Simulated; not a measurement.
# The cost of calculations on BaMg2As2

The system is a crystal of composition BaMg2As2. A relaxation of cell and atoms at the r²SCAN+rVV10 level (10 atoms, 4×4×4 k mesh) needed 64 s, on 4 threads of an Arm Neoverse V2.

Starting cell: 10 atoms, space group I4/mcm, edges of 6.974 Å, angles of 104.4°, 104.4° and 120.1°, 25.43 Å³ per atom. Relaxation of cell and atoms, computed with an electronic-structure code. Settings: plane waves to 500 eV with PAW; a 4×4×4 k mesh; no spin polarisation. r²SCAN+rVV10 took 64 s on 4 threads of an Arm Neoverse V2. Result: relaxed volume 27.16 Å³/atom, gap 0.47 eV.

Starting cell: 10 atoms, space group I4/mcm, edges of 7.143 Å, angles of 115.8°, 115.8° and 97.5°, 27.17 Å³ per atom. Relaxation of cell and atoms, computed with an electronic-structure code. Settings: plane waves to 420 eV with PAW; a 4×4×4 k mesh; no spin polarisation. PBEsol took 42 s on 4 threads of an Arm Neoverse V2. Result: relaxed volume 25.43 Å³/atom, gap 0.07 eV.

The r²SCAN+rVV10 run was launched with `dft run input.yaml --threads 4 --pin off --max-ram 4608MiB --backend cpu --events-out ev --progress --plain --runs-dir out`.

Times are wall-clock times, each measured once on a shared host, where other jobs can slow it. The times of the program are those of a development build of December 2026. Gaps are read on the k mesh, which can miss the band edges. The results hold for the settings shown, and need not be converged.
